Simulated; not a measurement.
# The cost of calculations on Sc3Fe

The system is a crystal of composition Sc3Fe. A run at the r²SCAN level (4 atoms, 10×10×10 k mesh) took 46 s, on 1 thread of an Arm Neoverse N1. Every run below took under a minute.

Cell: 4 atoms, space group Pm-3m, edges of 4.334 Å, angles of 90°, 20.35 Å³ per atom. Single points with forces and stress, computed with an electronic-structure code. Settings: a 10×10×10 k mesh; no spin polarisation. Hardware for each run: 1 thread of an Arm Neoverse N1.
- PBE (plane waves to 420 eV with PAW): 14 s; no gap, pressure −3.3 GPa
- r²SCAN (plane waves to 500 eV with PAW): 46 s; no gap, pressure −3.9 GPa

No ratio is drawn from the two times, since the runs differ in settings.

The r²SCAN run was launched with `dft run input.yaml --threads 1 --pin off --max-ram 2560MiB --backend cpu --events-out ev --progress --plain --runs-dir out`.

Times are wall-clock times, each measured once on a host shared with other jobs, which makes it rough. The times of the program are those of a development build of December 2026. The results hold for the settings shown, and need not be converged.
